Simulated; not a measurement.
# How long does r²SCAN take for C3H2AlO?

C3H2AlO (SMILES [CH2-][C]1=[C]2[O][Al]12) has 7 atoms, and is taken here with a charge of −1 and with spin multiplicity 1. A run at the r²SCAN-D4/def2-SVPD level (123 basis functions) took 1.9 s, on 2 threads of an Arm Neoverse V2. Every run below took under ten seconds.

Neighbour distances include: Al–O 1.72 Å, Al–C 2.24 to 2.26 Å, C–O 1.42 Å, C–C 1.31 to 1.36 Å. Single points, computed with an electronic-structure code. Hardware for each run: 2 threads of an Arm Neoverse V2.

| Method | Basis | Energy (hartree) | Wall time | Notes |
| --- | --- | --- | --- | --- |
| r²SCAN-D4 | def2-SVPD (123 functions) | −432.77336 | 1.9 s | no search from other starts |
| HF | STO-3G (31 functions) | −425.91112 | 0.10 s |  |

No ratio is drawn from the two times, since the runs differ in settings.

The r²SCAN-D4/def2-SVPD run was launched with `dft run input.yaml --threads 2 --pin off --max-ram 4350MiB --events-out events.jsonl --progress --plain --runs-dir runs`.

Times are wall-clock times, each measured once on a host shared with other jobs, which makes it rough. The program was a development build of December 2026, and later builds may differ in speed. Unless noted, its times include a search for a lower state from other starts. Results belong to these settings; their convergence is not shown here.
